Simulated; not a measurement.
How long does CCSDT(Q) take for CHGaS?

CHGaS has 4 atoms, and is taken here as neutral and with spin multiplicity 3, which need not be its ground state. A run at the CCSDT(Q)/cc-pVDZ level (64 basis functions) took 2.1 min, on 1 thread of an Arm Neoverse V1. Every run below took under five minutes.

Neighbour distances: Ga–S 2.56 Å, Ga–C 2.10 Å, C–S 1.63 Å, C–H 1.09 Å. Single points, computed with an electronic-structure code. Settings: cc-pVDZ (64 functions); unrestricted. Each one ran with 1 thread of an Arm Neoverse V1.

Method    Energy (hartree)  Correlation energy (hartree)  Dipole (D)  Wall time  Notes
BLYP      −2361.69455       –                             –           8.0 s
PBE       −2361.12612       –                             –           8.0 s
B97M-V    −2361.15978       –                             –           20 s
r²SCAN    −2361.57186       –                             1.10        16 s       also forces
HF        −2359.12069       –                             –           3.8 s
B3LYP     −2361.70139       –                             –           4.6 s
PBE0      −2361.19500       –                             1.14        6.0 s      also forces
ωB97M-V   −2361.49094       –                             0.95        26 s       also forces
B2PLYP    −2361.03384       –                             –           7.0 s      20 frozen orbitals
RPA@PBE   −2359.58032       −0.50354                      –           11 s       20 frozen orbitals
CCSD(T)   −2359.45101       −0.33032                      –           36 s       20 frozen orbitals; also forces
CCSDT(Q)  −2359.45371       −0.33302                      –           2.1 min    20 frozen orbitals

No ratio to PBE is drawn for the higher levels, because of different settings or searches for a lower state. CCSDT(Q) lies 2.70 millihartree below CCSD(T).

The CCSDT(Q) run was launched with:
    dft run in.yaml --threads 1 --pin off --events-out ev --progress --plain --max-ram 2393MiB

Each time is the wall time of a single run on a host shared with other jobs, which makes it rough. The program was a development build of December 2026, and later builds may differ in speed. Unless noted, its times include a search for a lower state from other starts. Results belong to these settings; their convergence is not shown here.
